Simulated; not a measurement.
# The cost of calculations on C3HClFNS

C3HClFNS (SMILES Fc1cnc(Cl)s1) has 8 atoms, and is taken here as neutral and with spin multiplicity 1. A run at the CCSD(T)/def2-SVP level (111 basis functions) needed 16 s, on 2 threads of an Arm Neoverse V1. Every run below took under a minute.

Neighbour distances include: C–Cl 1.72 Å, C–S 1.75 to 1.76 Å, C–F 1.32 Å, C–N 1.29 to 1.37 Å. Single points, computed with an electronic-structure code. Hardware for each run: 2 threads of an Arm Neoverse V1.
- MP2 (def2-TZVPP, 253 functions; 15 frozen orbitals): 9.6 s; energy −1126.45509 hartree, correlation energy −1.26905 hartree
- CCSD(T) (def2-SVP, 111 functions; 15 frozen orbitals): 16 s; energy −1125.62786 hartree, correlation energy −1.06302 hartree

No ratio is drawn from the two times, since the runs differ in settings.

Another geometry was used too. Neighbour distances include: C–Cl 1.69 Å, C–S 1.74 to 1.76 Å, C–F 1.33 Å, C–N 1.28 to 1.35 Å. Single point, computed with an electronic-structure code. Settings: def2-SVP (111 functions); no search from other starts. r²SCAN-D4 took 2.5 s on 2 threads of an Arm Neoverse V1. Result: energy −1127.21443 hartree, HOMO–LUMO gap 4.43 eV.

The CCSD(T)/def2-SVP run was launched with `dft run input.yaml --threads 2 --pin off --max-ram 5220MiB --events-out events.jsonl --progress --plain --runs-dir runs`.

Times are wall-clock times, each measured once on a shared host, where other jobs can slow it. The program was a development build of December 2026, and later builds may differ in speed. Unless noted, its times include a search for a lower state from other starts. The results hold for the settings shown, and need not be converged.
